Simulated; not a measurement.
# What PBE0 and CCSD(T) cost for SiSbF

SiSbF has 3 atoms, and is taken here as neutral and with spin multiplicity 1. A run at the CCSD(T)/def2-TZVPP level (123 basis functions) took 9.0 s, on 2 threads of an Intel Xeon 6975P-C (Granite Rapids). Every run below took under ten seconds.

Neighbour distances: Si–Sb 2.47 Å, Sb–F 2.44 Å, Si–F 1.73 Å. Single points, run with an electronic-structure code. Settings: core potential. Each run used 2 threads of an Intel Xeon 6975P-C (Granite Rapids).
- PBE0 (def2-TZVPD, 139 functions; also forces): 2.3 s; energy −629.41006 hartree, HOMO–LUMO gap 2.33 eV, dipole 1.44 D
- CCSD(T) (def2-TZVPP, 123 functions; 10 frozen orbitals): 9.0 s; energy −628.36425 hartree, correlation energy −0.70335 hartree

No cost ratio is given, since the runs differ in settings.

The CCSD(T)/def2-TZVPP run was launched with `dft run input.yaml --threads 2 --pin off --max-ram 4350MiB --events-out events.jsonl --progress --plain --runs-dir runs`.

Times are wall-clock times, each measured once on a host shared with other jobs, which makes it rough. The times of the program are those of a development build of December 2026. Unless noted, its times include a search for a lower state from other starts. The results hold for the settings shown, and need not be converged.
